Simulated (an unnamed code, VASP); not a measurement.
# The cost of calculations on Si8

The system is a slab of composition Si8. A run at the r²SCAN level (8 atoms, 9×9×1 k mesh) needed 8.2 min in VASP, with 1 MPI rank on an Intel Xeon Platinum 8488C (Sapphire Rapids).

Cell: 8 atoms, edges of 3.832, 3.832 and 25.313 Å, angles of 90°, 90° and 120°. Single points with forces, stress and fields on a grid, computed with VASP 6.6.1. Settings: plane waves to 520 eV with PAW (Si); a 9×9×1 k mesh; no spin polarisation. Each one ran with 1 MPI rank on an Intel Xeon Platinum 8488C (Sapphire Rapids).
- PBE: 3.9 min; no gap, largest force 0.761 eV/Å
- r²SCAN: 8.2 min; no gap, largest force 0.848 eV/Å

No cost ratio is given, because of possibly different loads on the hosts. The forces show that the atoms are well away from equilibrium. The time of r²SCAN includes a first step with PBE, which took 84 s.

Another structure of this composition, at the start: 8 atoms, edges of 3.747, 3.747 and 23.738 Å, angles of 90°, 90° and 120°. Relaxation of the atoms, computed with the unnamed code. Further output: fields on a grid. Settings: plane waves to 500 eV with PAW; a 10×10×1 k mesh; no spin polarisation. r²SCAN result: no gap.

Each step of the r²SCAN (VASP) run was launched with `mpirun -np 1 vasp_std > vasp.out`.

Each time is the wall time of a single run on a shared host, where other jobs can slow it. The unnamed code was a development build of December 2026. Results belong to these settings; their convergence is not shown here.
